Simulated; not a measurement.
# C12H36Si5: results and run times by method

C12H36Si5 (SMILES C[Si](C)(C)[Si](C)(C)[Si](C)(C)[Si](C)(C)[Si](C)(C)C) has 53 atoms, and is taken here as neutral and with spin multiplicity 1. A run at the PBE0-D4/def2-TZVP level (773 basis functions) finished in 8.5 s, on one NVIDIA H100 GPU and 2 threads of an AMD EPYC 7R13 (Zen 3), building on an earlier run.

Neighbour distances: Si–Si 2.36 Å, Si–C 1.90 to 1.91 Å, C–H 1.11 Å. Single points, computed with an electronic-structure code. Settings: def2-TZVP (773 functions); no search from other starts; density fitting; started from an earlier run. Each one ran with one NVIDIA H100 GPU and 2 threads of an AMD EPYC 7R13 (Zen 3).

| Method | Energy (hartree) | HOMO–LUMO gap (eV) | Dipole (D) | Wall time | Notes |
| --- | --- | --- | --- | --- | --- |
| PBE-D4 | −1925.40562 | 4.42 | – | 6.5 s |  |
| r²SCAN-D4 | −1926.38344 | 4.79 | 0.06 | 9.0 s | also forces |
| PBE0-D4 | −1925.64510 | 6.17 | – | 8.5 s |  |

No ratio to PBE-D4 is drawn for r²SCAN-D4 or PBE0-D4, because of different settings or a start from an earlier run.

The PBE0-D4 run was launched with `dft run in.yaml --threads 2 --pin off --events-out ev --progress --plain --max-ram 32768MiB --backend cuda --devices 0, --max-vram 18GiB`.

Times are wall-clock times, each measured once on a host shared with other jobs, which makes it rough. Other jobs may have used the GPU too. The program was a development build of December 2026, and later builds may differ in speed. The results hold for the settings shown, and need not be converged.
